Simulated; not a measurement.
# How long does PBE0 take for WNCl3?

WNCl3 has 5 atoms, and is taken here as neutral and with spin multiplicity 3, which need not be its ground state. A run at the PBE0-D4/def2-TZVP level (182 basis functions) took 19 s, on 4 threads of an Arm Neoverse V2. Every run below took under a minute.

Neighbour distances: W–Cl 2.26 Å, W–N 1.65 Å. Single points, computed with an electronic-structure code. Settings: def2-TZVP (182 functions); unrestricted; no search from other starts; core potential. Each run used 4 threads of an Arm Neoverse V2.

| Method | Energy (hartree) | Wall time | Notes |
| --- | --- | --- | --- |
| PBE-D4 | −1502.01384 | 11 s | started from an earlier run |
| r²SCAN-D4 | −1502.50351 | 28 s | started from an earlier run |
| PBE0-D4 | −1502.05021 | 19 s |  |

No ratio to PBE-D4 is drawn for r²SCAN-D4 or PBE0-D4, because of different settings or a start from an earlier run.

The PBE0-D4 run was launched with `dft run in.yaml --threads 4 --pin off --events-out ev --progress --plain --max-ram 3916MiB`.

Times are wall-clock times, each measured once on a host shared with other jobs, which makes it rough. The program was a development build of December 2026, and later builds may differ in speed. Results belong to these settings; their convergence is not shown here.
